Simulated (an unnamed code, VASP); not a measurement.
# The cost of calculations on Fe9Al9

The system is a slab of composition Fe9Al9. A relaxation of the atoms at the r²SCAN+rVV10 level (18 atoms, 12×10×1 k mesh) needed 3.7 min in the unnamed code, on 4 threads of an AMD EPYC 9R45 (Zen 5).

Starting cell: 18 atoms, edges of 4.013, 4.915 and 23.267 Å, angles of 90°. Relaxation of the atoms, computed with the unnamed code. Further output: fields on a grid. Settings: plane waves to 500 eV with PAW (an earlier set); a 12×10×1 k mesh; no spin polarisation. r²SCAN+rVV10 took 3.7 min on 4 threads of an AMD EPYC 9R45 (Zen 5). Result: no gap.

Another structure of this composition, at the start: 18 atoms, edges of 2.868, 4.056 and 30.225 Å, angles of 90°. Relaxation of the atoms, run with VASP 6.6.1. Settings: plane waves to 520 eV with PAW (Al, Fe); a 13×10×1 k mesh; no spin polarisation; PBE, with 4 MPI ranks on an Intel Xeon 6975P-C (Granite Rapids). Result: no gap.

A busy host probably lengthened the run of PBE.

The r²SCAN+rVV10 run was launched with `dft run input.yaml --threads 4 --pin off --max-ram 12288MiB --backend cpu --events-out ev --progress --plain --runs-dir out`.

Each time is the wall time of a single run on a host shared with other jobs, which makes it rough. The unnamed code was a development build of December 2026, and later builds may differ in speed. The results hold for the settings shown, and need not be converged.
